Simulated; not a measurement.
# How long does CCSD(T) take for Si2H5O2?

Si2H5O2 has 9 atoms, and is taken here with a charge of +1 and with spin multiplicity 1. A run at the CCSD(T)/def2-SVP level (89 basis functions) needed 22 s, on 1 thread of an Arm Neoverse V2.

Neighbour distances: Si–O 1.63 to 1.64 Å, Si–H 1.48 to 1.49 Å, O–H 0.96 Å. Single points, computed with an electronic-structure code. Settings: def2-SVP (89 functions). Each one ran with 1 thread of an Arm Neoverse V2.

| Method | Energy (hartree) | Correlation energy (hartree) | HOMO–LUMO gap (eV) | Wall time | Notes |
| --- | --- | --- | --- | --- | --- |
| PBE | −731.43282 | – | 0.98 | 7.5 s |  |
| SVWN5 | −728.48266 | – | 1.00 | 4.5 s |  |
| r²SCAN | −731.76989 | – | 1.25 | 15 s |  |
| HF | −729.98976 | – | 9.38 | 2.2 s |  |
| BHLYP | −731.82591 | – | 4.98 | 9.0 s |  |
| CAM-B3LYP | −731.85823 | – | 5.26 | 8.4 s |  |
| PBE0 | −731.48714 | – | 2.90 | 8.1 s |  |
| B2PLYP | −731.51631 | – | – | 12 s | 12 frozen orbitals |
| MP2 | −730.53903 | −0.54927 | – | 2.6 s | 12 frozen orbitals |
| CCSD(T) | −730.59186 | −0.60210 | – | 22 s | 12 frozen orbitals |

At the same numerical settings on the same kind of machine, B2PLYP took about 1.4 times as long as CAM-B3LYP, and MP2 about 0.32 times. A ratio under one can come from fewer iterations or a quieter host. No ratio to CAM-B3LYP is drawn for CCSD(T), since the runs differ in settings. MP2 gives 91 % of the correlation energy of CCSD(T).

The CCSD(T) run was launched with `dft run job.yaml --threads 1 --pin off --max-ram 2610MiB --events-out events.jsonl --progress --plain --runs-dir runs`.

Times are wall-clock times, each measured once on a shared host, where other jobs can slow it. The program was a development build of December 2026, and later builds may differ in speed. Unless noted, its times include a search for a lower state from other starts. The results hold for the settings shown, and need not be converged.
